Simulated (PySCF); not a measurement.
The cost of calculations on C5H5NO

C5H5NO (SMILES C=Cc1cnoc1) has 12 atoms, and is taken here as neutral and with spin multiplicity 1. An NMR calculation at the PBE0/pcSseg-1 level (144 basis functions) finished in 11 s in PySCF, on 1 thread of an AMD EPYC 7B13 (Zen 3). Every run below took under a minute.

Neighbour distances include: N–O 1.35 Å, C–O 1.33 Å, C–N 1.30 Å, C–C 1.33 to 1.45 Å. NMR calculations, run with PySCF 2.14.0 (with in-house routines). Settings: density fitting. Each run used 1 thread of an AMD EPYC 7B13 (Zen 3).

Method    Basis                          Mean C shielding (ppm)  Mean H shielding (ppm)  HOMO–LUMO gap (eV)  Wall time
PBE0      pcSseg-1 (144 functions)       48.4                    24.60                   6.15                11 s
mPW1PW91  6-311+G(2d,p) (219 functions)  51.5                    24.89                   6.06                20 s

No cost ratio is given, since the runs differ in settings.

Times are wall-clock times, each measured once on a shared host, where other jobs can slow it. Results belong to these settings; their convergence is not shown here.
